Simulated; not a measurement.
# Hf7O15Cl at 3 levels of theory: results, times and hardware

The system is a supercell of composition Hf7O15Cl. A run at the HSE06 level (23 atoms, 1×1×1 shifted k mesh) needed 44 s, on 8 threads of an Intel Xeon 6975P-C (Granite Rapids), building on an earlier run. Every run below took under a minute.

Cell: 23 atoms, edges of 7.471, 6.784 and 7.336 Å, angles of 63.8°, 65.7° and 61.7°, 12.35 Å³ per atom. Single points with forces, run with an electronic-structure code. Settings: a 1×1×1 shifted k mesh; spin-polarised; total moment held. Each one ran with 8 threads of an Intel Xeon 6975P-C (Granite Rapids).
- PBE (plane waves to 550 eV with PAW (an earlier set)): 5.5 s; gap 0.31 eV, largest force 0.020 eV/Å, net moment 1.00 μB
- r²SCAN (plane waves to 500 eV with PAW (an earlier set)): 6.9 s; gap 0.39 eV, largest force 0.414 eV/Å, net moment 1.00 μB
- HSE06 (plane waves to 420 eV with PAW (an earlier set); started from an earlier run; also populations, field gradients and analysis of states): 44 s; gap 1.04 eV, largest force 0.752 eV/Å, net moment 1.00 μB

No ratio to PBE is drawn for r²SCAN or HSE06, since the runs differ in settings. At one k point in this cell, the results of HSE06 may be off.

The HSE06 run was launched with `dft run input.yaml --threads 8 --pin off --max-ram 18841MiB --backend cpu --events-out ev --progress --plain --runs-dir out`.

Each time is the wall time of a single run on a host shared with other jobs, which makes it rough. The times of the program are those of a development build of December 2026. With spin, its times can include a search for a lower state. Gaps lie between the cell's highest filled and lowest empty level on the k mesh. The 1×1×1 mesh is coarse, and a denser one would cost more. The results hold for the settings shown, and need not be converged.
